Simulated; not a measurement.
AgAl32N32 at 2 levels of theory: results, times and hardware

The system is a supercell of composition AgAl32N32 with a charge of +1 per cell. A run at the HSE06 level (65 atoms, 1×1×1 shifted k mesh) needed 8.4 s, on one NVIDIA GB200 GPU and 8 threads of an Arm Neoverse V2. Every run below took under ten seconds.

Cell: 65 atoms, edges of 8.755 Å, angles of 90°, 10.33 Å³ per atom. Single point with forces, populations and analysis of states, computed with an electronic-structure code. Settings: plane waves to 420 eV with PAW; a 1×1×1 shifted k mesh; no spin polarisation; symmetry off. HSE06 took 8.4 s on one NVIDIA GB200 GPU and 8 threads of an Arm Neoverse V2. Result: gap 4.29 eV, largest force 0.212 eV/Å.

Starting cell: 65 atoms, edges of 8.755 Å, angles of 90°, 10.33 Å³ per atom. Its atoms' positions may differ from those above. Relaxation of the atoms, run with an electronic-structure code. Further output: populations. Settings: plane waves to 420 eV with PAW; a 1×1×1 shifted k mesh; no spin polarisation; symmetry off. PBEsol took 3.2 s on one NVIDIA GB200 GPU and 8 threads of an Arm Neoverse V2. Result: gap 2.93 eV.

The HSE06 run was launched with:
    dft run in.yaml --threads 8 --pin off --max-ram 118750MiB --runs-dir r --events-out ev --progress --plain --backend cuda --devices 0, --max-vram 170GiB

Each time is the wall time of a single run on a shared host, where other jobs can slow it. Other jobs may have used the GPU too. The program was a development build of December 2026, and later builds may differ in speed. Gaps lie between the cell's highest filled and lowest empty level on the k mesh. The 1×1×1 mesh is coarse, and a denser one would cost more. The results hold for the settings shown, and need not be converged.
